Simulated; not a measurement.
# What PBE and r²SCAN cost for NaBH4

The system is a periodic cell of composition NaBH4. A run at the r²SCAN level (24 atoms, 3×6×4 k mesh) took 72 s, on 1 thread of an Arm Neoverse V1. Every run below took under five minutes.

Cell: 24 atoms, space group Pnma, edges of 9.730, 4.780 and 6.566 Å, angles of 90°, 12.72 Å³ per atom. Single points with forces, stress, populations and field gradients, computed with an electronic-structure code. Settings: a 3×6×4 k mesh; no spin polarisation. Each one ran with 1 thread of an Arm Neoverse V1.
- PBE (plane waves to 420 eV with PAW): 35 s; gap 6.29 eV, pressure 0.1 GPa, largest force 0.023 eV/Å
- r²SCAN (plane waves to 500 eV with PAW): 72 s; gap 6.84 eV, pressure −0.7 GPa, largest force 0.138 eV/Å

No cost ratio is given, since the runs differ in settings.

The r²SCAN run was launched with `dft run input.yaml --threads 1 --pin off --max-ram 2560MiB --backend cpu --events-out ev --progress --plain --runs-dir out`.

Times are wall-clock times, each measured once on a host shared with other jobs, which makes it rough. The times of the program are those of a development build of December 2026. Gaps are read on the k mesh, which can miss the band edges. Results belong to these settings; their convergence is not shown here.
